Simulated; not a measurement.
# C2H6B at 2 levels of theory: results, times and hardware

C2H6B has 9 atoms, and is taken here as neutral and with spin multiplicity 2. A run at the r²SCAN-D4/def2-SVP level (72 basis functions) needed 2.1 s, on 1 thread of an Arm Neoverse V2. Every run below took under ten seconds.

Neighbour distances: C–C 1.43 Å, B–C 1.70 Å, C–H 1.08 Å, B–H 1.17 Å. Single points, run with an electronic-structure code. Settings: unrestricted. Each one ran with 1 thread of an Arm Neoverse V2.
- r²SCAN-D4 (def2-SVP, 72 functions; no search from other starts): 2.1 s; energy −104.44201 hartree
- HF (STO-3G, 21 functions): 0.10 s; energy −102.57885 hartree

No cost ratio is given, since the runs differ in settings.

The r²SCAN-D4/def2-SVP run was launched with `dft run input.yaml --threads 1 --pin off --max-ram 2610MiB --events-out events.jsonl --progress --plain --runs-dir runs`.

Each time is the wall time of a single run on a shared host, where other jobs can slow it. The times of the program are those of a development build of December 2026. Unless noted, its times include a search for a lower state from other starts. Results belong to these settings; their convergence is not shown here.
